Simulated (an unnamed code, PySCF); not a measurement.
The cost of calculations on C5H14N

C5H14N (SMILES CCCC[NH2+]C) has 20 atoms, and is taken here with a charge of +1 and with spin multiplicity 1. A run at the CCSD(T)/def2-SVP level (154 basis functions) took 36 s in the unnamed code, on 4 threads of an Arm Neoverse V2.

Neighbour distances: C–N 1.50 to 1.52 Å, C–C 1.53 to 1.54 Å, N–H 1.03 Å, C–H 1.10 to 1.11 Å. Single points, computed with the unnamed code. Hardware for each run: 4 threads of an Arm Neoverse V2.

Method   Basis                       Energy (hartree)  Correlation energy (hartree)  Wall time  Notes
MP2      def2-TZVPP (382 functions)  −252.91544        −1.09133                      9.6 s      6 frozen orbitals
CCSD(T)  def2-SVP (154 functions)    −252.55655        −1.00779                      36 s       6 frozen orbitals

No ratio is drawn from the two times, since the runs differ in settings.

Another geometry was used too. Neighbour distances: C–N 1.47 to 1.49 Å, C–C 1.52 to 1.53 Å, N–H 1.03 to 1.04 Å, C–H 1.09 Å. NMR calculation with field gradients, run with PySCF 2.14.0 (with in-house routines). Settings: pcSseg-1 (172 functions); density fitting; PBE0. Result: mean C shielding 152.7 ppm, mean H shielding 28.94 ppm, HOMO–LUMO gap 9.36 eV.

Another geometry was used too. Neighbour distances: C–N 1.48 to 1.49 Å, C–C 1.52 to 1.53 Å, N–H 1.03 Å, C–H 1.09 Å. Single point, computed with the unnamed code. Settings: def2-SVP (154 functions); no search from other starts. r²SCAN-D4 took 1.8 s on 4 threads of an Arm Neoverse V2. Result: energy −253.12948 hartree.

The CCSD(T)/def2-SVP run was launched with:
    dft run input.yaml --threads 4 --pin off --max-ram 7830MiB --events-out events.jsonl --progress --plain --runs-dir runs

Each time is the wall time of a single run on a shared host, where other jobs can slow it. The unnamed code was a development build of December 2026, and later builds may differ in speed. Unless noted, its times include a search for a lower state from other starts. Results belong to these settings; their convergence is not shown here.
